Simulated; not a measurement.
# RbYTe2: results and run times by method

The system is a crystal of composition RbYTe2. A relaxation of cell and atoms at the r²SCAN+rVV10 level (8 atoms, 4×4×4 k mesh) took 77 s, on 4 threads of an Arm Neoverse V1. Every run below took under five minutes.

Starting cell: 8 atoms, space group I4/mcm, edges of 7.328 Å, angles of 106.7°, 106.7° and 115.3°, 37.58 Å³ per atom. Relaxation of cell and atoms, run with an electronic-structure code. Further output: fields on a grid. Settings: plane waves to 500 eV with PAW; a 4×4×4 k mesh; no spin polarisation. r²SCAN+rVV10 took 77 s on 4 threads of an Arm Neoverse V1. Result: relaxed volume 38.65 Å³/atom, gap 1.89 eV.

Starting cell: 8 atoms, space group I4/mcm, edges of 7.365 Å, angles of 104.8°, 104.8° and 119.2°, 37.59 Å³ per atom. Relaxation of cell and atoms, run with an electronic-structure code. Further output: fields on a grid. Settings: plane waves to 420 eV with PAW; a 4×4×4 k mesh; no spin polarisation. PBEsol took 24 s on 4 threads of an Arm Neoverse V1. Result: relaxed volume 37.58 Å³/atom, gap 1.48 eV.

The r²SCAN+rVV10 run was launched with `dft run input.yaml --threads 4 --pin off --max-ram 4608MiB --backend cpu --events-out ev --progress --plain --runs-dir out`.

Each time is the wall time of a single run on a host shared with other jobs, which makes it rough. The program was a development build of December 2026, and later builds may differ in speed. Gaps are read on the k mesh, which can miss the band edges. Results belong to these settings; their convergence is not shown here.
